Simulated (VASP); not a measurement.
# Sn16S31 at 2 levels of theory: results, times and hardware

The system is a slab of composition Sn16S31. A run at the HSE06 level (47 atoms, 1×1×1 k mesh) took 39 min in VASP, on one NVIDIA H100 GPU and 1 MPI rank on an AMD EPYC 7R13 (Zen 3).

Cell: 47 atoms, edges of 14.582, 14.582 and 18.000 Å, angles of 90°, 90° and 120°. Single points with forces and stress, computed with VASP 6.6.1. Settings: plane waves to 400 eV with PAW (S, Sn_d); a 1×1×1 k mesh; no spin polarisation.
- PBEsol (also fields on a grid): 23 min with 1 MPI rank on an AMD EPYC (Zen 5); gap 0.83 eV, largest force 0.021 eV/Å
- HSE06 (PRECFOCK = Fast): 39 min on one NVIDIA H100 GPU and 1 MPI rank on an AMD EPYC 7R13 (Zen 3); gap 1.45 eV, largest force 0.255 eV/Å

No ratio is drawn from the two times, since the runs differ in hardware and settings. The gap is 0.62 eV wider with HSE06 than with PBEsol. The time of HSE06 includes a first step with PBE, which took 2.7 min.

Each step of the HSE06 run was launched with `mpirun -np 1 vasp_gam > vasp.out`.

Each time is the wall time of a single run on a host shared with other jobs, which makes it rough. Other jobs may have used the GPU too. Gaps lie between the cell's highest filled and lowest empty level on the k mesh. The results hold for the settings shown, and need not be converged.
